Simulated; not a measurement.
# CuH4O4 at 3 levels of theory: results, times and hardware

CuH4O4 has 9 atoms, and is taken here as neutral and with spin multiplicity 2. A run at the PBE0-D4/def2-TZVPD level (244 basis functions) finished in 31 s, on 4 threads of an Arm Neoverse V1, building on an earlier run. Every run below took under a minute.

Neighbour distances: Cu–O 1.83 Å, O–H 0.96 Å. Single points, run with an electronic-structure code. Settings: def2-TZVPD (244 functions); unrestricted; no search from other starts; started from an earlier run. Hardware for each run: 4 threads of an Arm Neoverse V1.

| Method | Energy (hartree) | Wall time |
| --- | --- | --- |
| PBE-D4 | −1943.36148 | 7.5 s |
| r²SCAN-D4 | −1943.74896 | 19 s |
| PBE0-D4 | −1943.28510 | 31 s |

No ratio to PBE-D4 is drawn for r²SCAN-D4 or PBE0-D4, because of a start from an earlier run.

The PBE0-D4 run was launched with `dft run in.yaml --threads 4 --pin off --events-out ev --progress --plain --max-ram 3916MiB`.

Times are wall-clock times, each measured once on a host shared with other jobs, which makes it rough. The program was a development build of December 2026, and later builds may differ in speed. Results belong to these settings; their convergence is not shown here.
